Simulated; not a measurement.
# How long does PBE0 take for C4H16Cl2CoN4?

C4H16Cl2CoN4 has 27 atoms, and is taken here with a charge of +2 and with spin multiplicity 2. A run at the PBE0-D4/def2-TZVP level (463 basis functions) needed 6.0 s, on one NVIDIA H100 GPU and 2 threads of an AMD EPYC 7R13 (Zen 3). Every run below took under a minute.

Neighbour distances include: Co–Cl 2.24 Å, Co–N 1.96 Å, C–N 1.48 Å, C–C 1.51 Å. Single points, computed with an electronic-structure code. Settings: def2-TZVP (463 functions); unrestricted; no search from other starts; density fitting. Each one ran with one NVIDIA H100 GPU and 2 threads of an AMD EPYC 7R13 (Zen 3).
- PBE-D4 (started from an earlier run): 4.9 s; energy −2682.92901 hartree
- B97M-V (started from an earlier run): 9.6 s; energy −2683.40008 hartree
- r²SCAN-D4 (started from an earlier run): 12 s; energy −2683.70329 hartree
- HF (started from an earlier run): 4.5 s; energy −2678.56553 hartree
- PBE0-D4: 6.0 s; energy −2682.98470 hartree
- r²SCANh-D4 (started from an earlier run): 11 s; energy −2683.64098 hartree

No ratio to PBE-D4 is drawn for the higher levels, because of different settings or a start from an earlier run. ⟨S²⟩ of the unrestricted determinant reaches 1.68, against 0.75 for a pure spin state.

The PBE0-D4 run was launched with `dft run in.yaml --threads 2 --pin off --events-out ev --progress --plain --max-ram 22528MiB --backend cuda --devices 0, --max-vram 18GiB`.

Times are wall-clock times, each measured once on a host shared with other jobs, which makes it rough. Other jobs may have used the GPU too. The times of the program are those of a development build of December 2026. The results hold for the settings shown, and need not be converged.
